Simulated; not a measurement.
ZrH3O3Cl: results and run times by method

ZrH3O3Cl (SMILES [OH][Zr]([OH])([OH])[Cl]) has 8 atoms, and is taken here as neutral and with spin multiplicity 1. A run at the CCSD(T)/def2-TZVPP level (233 basis functions) needed 6.1 min, on 4 threads of an Arm Neoverse N1. Every run below took under ten minutes.

Neighbour distances: Zr–Cl 2.38 Å, Zr–O 1.91 Å, O–H 0.95 Å. Single points, computed with an electronic-structure code. Settings: core potential. Hardware for each run: 4 threads of an Arm Neoverse N1.

Method     Basis                       Energy (hartree)  Correlation energy (hartree)  HOMO–LUMO gap (eV)  Dipole (D)  Wall time  Notes
LDA        def2-TZVPP (233 functions)  −731.93607        –                             6.04                –           2.4 s
revPBE-D4  def2-TZVPP (233 functions)  −735.03808        –                             6.11                –           3.3 s
B97M-V     def2-TZVPP (233 functions)  −734.96711        –                             6.75                –           16 s
r²SCAN-D4  def2-TZVPP (233 functions)  −735.03528        –                             6.67                3.80        8.5 s      also forces
HSE06-D4   def2-TZVPP (233 functions)  −734.72454        –                             7.59                –           5.5 s
LC-ωPBE    def2-TZVPP (233 functions)  −734.90533        –                             12.64               –           4.2 s
PBE0-D4    def2-TZVPP (233 functions)  −734.74377        –                             8.32                –           5.0 s
B2PLYP     def2-TZVPP (233 functions)  −734.79321        –                             –                   –           8.5 s      8 frozen orbitals
MP2        def2-QZVPP (412 functions)  −734.20894        −1.39506                      –                   –           23 s       8 frozen orbitals
RPA@PBE    def2-TZVPP (233 functions)  −734.61938        −1.91462                      –                   –           9.5 s      8 frozen orbitals
CCSD(T)    def2-TZVPP (233 functions)  −734.11282        −1.32691                      –                   –           6.1 min    8 frozen orbitals

At the same numerical settings on the same kind of machine, B2PLYP/def2-TZVPP took about 3.5 times as long as LDA/def2-TZVPP, RPA@PBE/def2-TZVPP about 3.9 times and CCSD(T)/def2-TZVPP about 150 times. No ratio to LDA/def2-TZVPP is drawn for r²SCAN-D4/def2-TZVPP or MP2/def2-QZVPP, since the runs differ in settings.

The CCSD(T)/def2-TZVPP run was launched with:
    dft run in.yaml --threads 4 --pin off --events-out ev --progress --plain --max-ram 10444MiB

Times are wall-clock times, each measured once on a host shared with other jobs, which makes it rough. The times of the program are those of a development build of December 2026. Unless noted, its times include a search for a lower state from other starts. Results belong to these settings; their convergence is not shown here.
